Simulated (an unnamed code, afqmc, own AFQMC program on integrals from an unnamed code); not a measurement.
# How long does CCSD(T) take for SiNH?

SiNH has 3 atoms, and is taken here with a charge of +1 and with spin multiplicity 2. A run at the CCSD(T)/def2-QZVPP level (157 basis functions) took 11 s in the unnamed code, on one NVIDIA H100 GPU and 2 threads of an AMD EPYC 7R13 (Zen 3).

Neighbour distances: Si–N 1.55 Å, N–H 1.00 Å. Single points, run with the unnamed code.

| Method | Basis | Energy (hartree) | Correlation energy (hartree) | Wall time | Hardware | Notes |
| --- | --- | --- | --- | --- | --- | --- |
| PBE | cc-pVDZ (37 functions) | −344.21912 | – | 1.6 s | 1 thread, AMD EPYC 7R13 (Zen 3) | unrestricted |
| revPBE | cc-pVDZ (37 functions) | −344.36033 | – | 1.8 s | 1 thread, AMD EPYC 7R13 (Zen 3) | unrestricted |
| r²SCAN | cc-pVDZ (37 functions) | −344.37477 | – | 6.0 s | 1 thread, AMD EPYC 7R13 (Zen 3) | unrestricted |
| HF | cc-pVDZ (37 functions) | −343.61803 | – | 0.54 s | 1 thread, AMD EPYC 7R13 (Zen 3) | unrestricted |
| B3LYP | cc-pVDZ (37 functions) | −344.45694 | – | 1.6 s | 1 thread, AMD EPYC 7R13 (Zen 3) | unrestricted |
| PBE0 | cc-pVDZ (37 functions) | −344.24906 | – | 1.9 s | 1 thread, AMD EPYC 7R13 (Zen 3) | unrestricted |
| ωB97M-V | cc-pVDZ (37 functions) | −344.41042 | – | 6.5 s | 1 thread, AMD EPYC 7R13 (Zen 3) | unrestricted |
| B2PLYP | cc-pVDZ (37 functions) | −344.26553 | – | 2.4 s | 1 thread, AMD EPYC 7R13 (Zen 3) | 6 frozen orbitals; unrestricted |
| MP2 | 6-31G (24 functions) | −343.65631 | −0.11663 | 0.78 s | 1 thread, Arm Neoverse V1 | 6 frozen orbitals; restricted open-shell |
| RPA@PBE | cc-pVDZ (37 functions) | −343.94372 | −0.34079 | 3.0 s | 1 thread, AMD EPYC 7R13 (Zen 3) | 6 frozen orbitals; unrestricted |
| CCSD(T) | cc-pVDZ (37 functions) | −343.83928 | −0.22125 | 2.6 s | 1 thread, AMD EPYC 7R13 (Zen 3) | 6 frozen orbitals; unrestricted |
| CCSD(T) | def2-QZVPP (157 functions) | −343.94893 | −0.28380 | 11 s | 1 × NVIDIA H100 + 2 threads, AMD EPYC 7R13 (Zen 3) | 6 frozen orbitals; unrestricted |
| CCSDT | 6-31G* (36 functions) | −343.81780 | −0.22104 | 54 s | 1 thread, Arm Neoverse V1 | 6 frozen orbitals; restricted open-shell; also forces |
| CCSDT(Q) | cc-pVDZ (37 functions) | −343.84075 | −0.22272 | 8.0 s | 1 thread, AMD EPYC 7R13 (Zen 3) | 6 frozen orbitals; unrestricted |
| CCSDTQ | cc-pVDZ (37 functions) | −343.84074 | −0.22271 | 72 s | 1 × NVIDIA H100 + 2 threads, AMD EPYC 7R13 (Zen 3) | 6 frozen orbitals; unrestricted |
| full CI | 6-31G (24 functions) | −343.68198 | – | 99 s | 1 thread, Arm Neoverse V1 | 6 frozen orbitals; restricted open-shell |

No ratio to PBE/cc-pVDZ is drawn for the higher levels, because of different hardware or settings or searches for a lower state. CCSDTQ/cc-pVDZ lies 1.46 millihartree below CCSD(T)/cc-pVDZ.

Another geometry was used too. Neighbour distances: Si–N 1.70 Å, N–H 1.02 Å. Single point, computed with afqmc (an in-house AFQMC program). Settings: aug-cc-pVDZ (59 functions); unrestricted; 9 correlated electrons; integrals made beforehand. AFQMC/CISD (phaseless, with the CISD trial state; statistical error 0.14 millihartree) result: energy −343.86091 hartree.

The geometry is the same as just above. Single points, computed with the unnamed code.

| Method | Basis | Energy (hartree) | Wall time | Hardware | Notes |
| --- | --- | --- | --- | --- | --- |
| PBE | cc-pVDZ (37 functions) | −344.23074 | 1.1 s | 1 thread, AMD EPYC 7R13 (Zen 3) | unrestricted |
| full CI | 6-31G (24 functions) | −343.70113 | 28 s | 1 × NVIDIA H100 + 2 threads, AMD EPYC 7R13 (Zen 3) | 6 frozen orbitals; restricted open-shell |

No cost ratio is given, since the runs differ in hardware and settings.

The CCSD(T)/def2-QZVPP run was launched with `dft run in.yaml --threads 2 --pin off --events-out ev --progress --plain --max-ram 15360MiB --backend cuda --devices 0, --max-vram 18GiB`.

Each time is the wall time of a single run on a shared host, where other jobs can slow it. Other jobs may have used the GPU too. The times of the unnamed code are those of a development build of December 2026. Unless noted, its times include a search for a lower state from other starts. The results hold for the settings shown, and need not be converged.
